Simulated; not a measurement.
# CH5AlOTe at 2 levels of theory: results, times and hardware

CH5AlOTe (SMILES C[O][AlH][TeH]) has 9 atoms, and is taken here as neutral and with spin multiplicity 1. A run at the r²SCAN-D4/def2-SVP level (97 basis functions) took 1.2 s, on 2 threads of an Intel Xeon 6975P-C (Granite Rapids).

Neighbour distances include: Al–Te 2.52 Å, Al–O 1.65 Å, C–O 1.40 Å, Te–H 1.64 Å. Single points, run with an electronic-structure code. Hardware for each run: 2 threads of an Intel Xeon 6975P-C (Granite Rapids).

| Method | Basis | Energy (hartree) | HOMO–LUMO gap (eV) | Wall time | Notes |
| --- | --- | --- | --- | --- | --- |
| r²SCAN-D4 | def2-SVP (97 functions) | −626.69468 | 4.81 | 1.2 s | no search from other starts; core potential |
| HF | STO-3G (51 functions) | −6900.36675 | – | 0.30 s |  |

No cost ratio is given, since the runs differ in settings.

The r²SCAN-D4/def2-SVP run was launched with `dft run input.yaml --threads 2 --pin off --max-ram 4350MiB --events-out events.jsonl --progress --plain --runs-dir runs`.

Times are wall-clock times, each measured once on a host shared with other jobs, which makes it rough. The times of the program are those of a development build of December 2026. Unless noted, its times include a search for a lower state from other starts. The results hold for the settings shown, and need not be converged.
